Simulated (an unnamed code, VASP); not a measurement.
# Timings for HfSiO4: PBE, HSE06 and more

The system is a crystal of composition HfSiO4. A run at the HSE06 level (12 atoms, 4×4×4 k mesh) finished in 2.2 min in the unnamed code, on one NVIDIA H100 GPU and 2 threads of an AMD EPYC 7R13 (Zen 3).

Cell: 12 atoms, space group I4_1/amd, edges of 5.529 Å, angles of 107°, 107° and 114.6°, 10.78 Å³ per atom. Single points with forces, stress and bands on a path, computed with the unnamed code. Settings: no spin polarisation.

| Method | Basis | k mesh | Gap (eV) | Pressure (GPa) | Largest force (eV/Å) | Wall time | Hardware | Notes |
| --- | --- | --- | --- | --- | --- | --- | --- | --- |
| PBE | PAW, 420 eV | 6×6×6 | 5.44 | 6.4 | 0.278 | 26 s | 1 × NVIDIA H100 + 2 threads, AMD EPYC 7R13 (Zen 3) | also fields on a grid |
| r²SCAN | PAW, 500 eV | 6×6×6 | 6.01 | 0.0 | 0.000 | 30 s | 1 × NVIDIA H100 + 2 threads, AMD EPYC 7R13 (Zen 3) |  |
| HSE06 | PAW, 420 eV | 4×4×4 | 7.26 | −0.1 | 0.095 | 2.2 min | 1 × NVIDIA H100 + 2 threads, AMD EPYC 7R13 (Zen 3) |  |
| PBE0 | PAW, 420 eV | 4×4×4 | 8.04 | −0.2 | 0.103 | 3.1 min | 4 threads, Arm Neoverse V1 | also fields on a grid |
| PBE0 | PAW, 420 eV | 4×4×4 | 8.04 | −0.2 | 0.103 | 95 s | 1 × NVIDIA H100 + 2 threads, AMD EPYC 7R13 (Zen 3) | also fields on a grid |

No ratio to PBE is drawn for the higher levels, since the runs differ in hardware or settings.

Starting cell: 12 atoms, space group I4_1/amd, edges of 5.522 Å, angles of 107°, 107° and 114.6°, 10.73 Å³ per atom. Relaxations of cell and atoms, run with VASP 6.6.1. Settings: a 6×6×6 k mesh; no spin polarisation.

| Method | Basis | Relaxed volume (Å³/atom) | Gap (eV) | Hardware |
| --- | --- | --- | --- | --- |
| PBE | PAW (Hf_pv, O, Si), 600 eV | 10.96 | 5.34 | 4 MPI ranks, Intel Xeon Platinum 8488C (Sapphire Rapids) |
| r²SCAN | PAW (Hf_pv, O, Si), 660 eV | 10.67 | 6.04 | 1 MPI rank, Intel Xeon |

Each step of the r²SCAN (VASP) run was launched with `mpirun -np 1 vasp_std > vasp.out`.

Each time is the wall time of a single run on a host shared with other jobs, which makes it rough. Other jobs may have used the GPU too. The times of the unnamed code are those of a development build of December 2026. Gaps are read on the k mesh, which can miss the band edges. The results hold for the settings shown, and need not be converged.
